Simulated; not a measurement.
# The cost of calculations on C4H3BrN2S

C4H3BrN2S (SMILES BrC=Cc1cnsn1) has 11 atoms, and is taken here as neutral and with spin multiplicity 1. A run at the r²SCAN-D4/def2-SVP level (149 basis functions) needed 2.7 s, on 4 threads of an Arm Neoverse V1. Every run below took under ten seconds.

Neighbour distances include: C–Br 1.88 Å, N–S 1.61 to 1.62 Å, C–N 1.31 to 1.33 Å, C–C 1.33 to 1.44 Å. Single points, run with an electronic-structure code. Each one ran with 4 threads of an Arm Neoverse V1.
- r²SCAN-D4 (def2-SVP, 149 functions; no search from other starts): 2.7 s; energy −3235.22869 hartree
- HF (STO-3G, 60 functions): 0.30 s; energy −3196.61828 hartree

No ratio is drawn from the two times, since the runs differ in settings.

The r²SCAN-D4/def2-SVP run was launched with `dft run input.yaml --threads 4 --pin off --max-ram 7830MiB --events-out events.jsonl --progress --plain --runs-dir runs`.

Each time is the wall time of a single run on a shared host, where other jobs can slow it. The times of the program are those of a development build of December 2026. Unless noted, its times include a search for a lower state from other starts. Results belong to these settings; their convergence is not shown here.
